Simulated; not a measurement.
How long does RPA@HF take for MgH4O2Cl2?

MgH4O2Cl2 has 9 atoms, and is taken here as neutral and with spin multiplicity 3, which need not be its ground state. A run at the RPA@HF/def2-SVP level (102 basis functions) took 2.1 s, on 4 threads of an Arm Neoverse V2. Every run below took under a minute.

Neighbour distances: Mg–Cl 2.26 Å, Mg–O 2.06 Å, O–H 0.97 Å. Single points, computed with an electronic-structure code. Settings: unrestricted; no search from other starts. Hardware for each run: 4 threads of an Arm Neoverse V2.

Method     Basis                      Energy (hartree)  Correlation energy (hartree)  Wall time  Notes
PBE-D4     def2-TZVP (192 functions)  −1272.78228       –                             10 s       started from an earlier run
r²SCAN-D4  def2-TZVP (192 functions)  −1273.27113       –                             41 s       started from an earlier run
PBE0-D4    def2-TZVP (192 functions)  −1272.85483       –                             15 s
RPA@HF     def2-SVP (102 functions)   −1271.00152       −0.82018                      2.1 s      no frozen orbitals

No ratio to PBE-D4/def2-TZVP is drawn for r²SCAN-D4/def2-TZVP, PBE0-D4/def2-TZVP or RPA@HF/def2-SVP, because of different settings or a start from an earlier run.

The RPA@HF/def2-SVP run was launched with:
    dft run in.yaml --threads 4 --pin off --events-out ev --progress --plain --max-ram 3916MiB

Times are wall-clock times, each measured once on a host shared with other jobs, which makes it rough. The program was a development build of December 2026, and later builds may differ in speed. Results belong to these settings; their convergence is not shown here.
